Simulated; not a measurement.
# How long does HSE06 take for AlSi30?

The system is a supercell of composition AlSi30 with a charge of −2 per cell. A run at the HSE06 level (31 atoms, 1×1×1 shifted k mesh) finished in 63 s, on one NVIDIA H100 GPU and 2 threads of an AMD EPYC 7R13 (Zen 3), building on an earlier run.

Cell: 31 atoms, edges of 9.474 Å, angles of 109.5°, 21.12 Å³ per atom. Single points with forces, computed with an electronic-structure code. Settings: a 1×1×1 shifted k mesh; spin-polarised; total moment held. Hardware for each run: one NVIDIA H100 GPU and 2 threads of an AMD EPYC 7R13 (Zen 3).

| Method | Basis | Gap (eV) | Largest force (eV/Å) | Net moment (μB) | Wall time | Notes |
| --- | --- | --- | --- | --- | --- | --- |
| PBE | PAW (an earlier set), 550 eV | 0.07 | 0.026 | 1.00 | 8.9 s |  |
| r²SCAN | PAW (an earlier set), 500 eV | 0.15 | 0.135 | 1.00 | 22 s |  |
| HSE06 | PAW (an earlier set), 420 eV | – | 0.116 | – | 63 s | started from an earlier run; also populations, field gradients and analysis of states |

No ratio to PBE is drawn for r²SCAN or HSE06, since the runs differ in settings. At one k point in this cell, the results of HSE06 may be off.

Each time is the wall time of a single run on a host shared with other jobs, which makes it rough. Other jobs may have used the GPU too. The times of the program are those of a development build of December 2026. With spin, its times can include a search for a lower state. Gaps lie between the cell's highest filled and lowest empty level on the k mesh. The 1×1×1 mesh is coarse, and a denser one would cost more. Results belong to these settings; their convergence is not shown here.
